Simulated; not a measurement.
# How long does CCSD(T) take for PbO4?

PbO4 has 5 atoms, and is taken here with a charge of +1 and with spin multiplicity 2. A run at the CCSD(T)/def2-TZVPP level (174 basis functions) finished in 16 min, on 4 threads of an Arm Neoverse V2, building on an earlier run.

Neighbour distances: Pb–O 2.18 Å, O–O 1.33 to 1.52 Å. Single points, run with an electronic-structure code. Settings: unrestricted; no search from other starts; core potential. Each run used 4 threads of an Arm Neoverse V2.

| Method | Basis | Energy (hartree) | Correlation energy (hartree) | Wall time | Notes |
| --- | --- | --- | --- | --- | --- |
| PBE-D4 | def2-TZVP (174 functions) | −493.12505 | – | 2.4 s | started from an earlier run |
| r²SCAN-D4 | def2-TZVP (174 functions) | −493.30934 | – | 5.5 s | started from an earlier run |
| PBE0-D4 | def2-TZVP (174 functions) | −493.02200 | – | 4.0 s |  |
| CCSD(T) | def2-TZVPP (174 functions) | −492.16211 | −1.35830 | 16 min | 8 frozen orbitals; started from an earlier run |

No ratio to PBE-D4/def2-TZVP is drawn for r²SCAN-D4/def2-TZVP, PBE0-D4/def2-TZVP or CCSD(T)/def2-TZVPP, because of different settings or a start from an earlier run. ⟨S²⟩ of the unrestricted determinant reaches 0.96, against 0.75 for a pure spin state. The T1 diagnostic reaches 0.080, so coupled cluster is less dependable here than usual.

The CCSD(T)/def2-TZVPP run was launched with `dft run in.yaml --threads 4 --pin off --events-out ev --progress --plain --max-ram 4787MiB`.

Times are wall-clock times, each measured once on a shared host, where other jobs can slow it. The times of the program are those of a development build of December 2026. The results hold for the settings shown, and need not be converged.
